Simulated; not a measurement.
# How long does CCSD(T) take for Na3Li?

Na3Li has 4 atoms, and is taken here with a charge of −1 and with spin multiplicity 2. A run at the CCSD(T)/def2-TZVPPD level (127 basis functions) took 37 s, on 4 threads of an Intel Xeon at 2.6 GHz, building on an earlier run. Every run below took under a minute.

Neighbour distances: Na–Na 3.56 to 3.60 Å, Na–Li 3.30 Å. Single points, run with an electronic-structure code. Settings: unrestricted; no search from other starts; started from an earlier run. Each one ran with 4 threads of an Intel Xeon at 2.6 GHz.

| Method | Basis | Energy (hartree) | Correlation energy (hartree) | Wall time | Notes |
| --- | --- | --- | --- | --- | --- |
| PBE | def2-TZVPD (122 functions) | −494.04949 | – | 3.9 s | also forces |
| r²SCAN | def2-TZVPD (122 functions) | −494.31233 | – | 7.5 s |  |
| HF | def2-TZVPD (122 functions) | −493.02174 | – | 1.9 s |  |
| B3LYP | def2-TZVPD (122 functions) | −494.46061 | – | 3.1 s |  |
| PBE0 | def2-TZVPD (122 functions) | −494.09316 | – | 3.9 s |  |
| CCSD(T) | def2-TZVPPD (127 functions) | −493.63702 | −0.61474 | 37 s | 3 frozen orbitals |

No ratio to PBE/def2-TZVPD is drawn for the higher levels, since the runs differ in settings. The highest filled level lies above zero in at least one run, where the extra charge is then held only by the finite basis. ⟨S²⟩ of the unrestricted determinant reaches 1.77, against 0.75 for a pure spin state. The T1 diagnostic reaches 0.063, so coupled cluster is less dependable here than usual.

The CCSD(T)/def2-TZVPPD run was launched with `dft run in.yaml --threads 4 --pin off --events-out ev --progress --plain --max-ram 3916MiB`.

Times are wall-clock times, each measured once on a host shared with other jobs, which makes it rough. The times of the program are those of a development build of December 2026. Results belong to these settings; their convergence is not shown here.
